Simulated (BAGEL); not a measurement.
CH4AlClF at 3 levels of theory: results, times and hardware

CH4AlClF has 8 atoms, and is taken here with a charge of −1 and with spin multiplicity 1. A run at the B3LYP/cc-pVDZ level (84 basis functions) needed 6.3 s in BAGEL, on 1 thread of an Arm Neoverse V2. Every run below took under ten seconds.

Neighbour distances include: Al–Cl 2.73 Å, C–Cl 1.80 Å, Al–F 1.69 Å, Al–C 2.07 Å. Single points, run with BAGEL 1.2.2. Settings: cc-pVDZ (84 functions); density fitting with qzvpp-jkfit. Hardware for each run: 1 thread of an Arm Neoverse V2.

Method  Energy (hartree)  HOMO–LUMO gap (eV)  Wall time
HF      −841.14981        13.99               1.3 s
B3LYP   −843.13362        7.24                6.3 s
PBE0    −842.68333        7.78                6.3 s

No ratio to HF is drawn for B3LYP or PBE0, because of a very short run.

The B3LYP run was launched with:
    BAGEL_NUM_THREADS=1 BAGEL input.json > input.out

Times are wall-clock times, each measured once on a host shared with other jobs, which makes it rough. The results hold for the settings shown, and need not be converged.
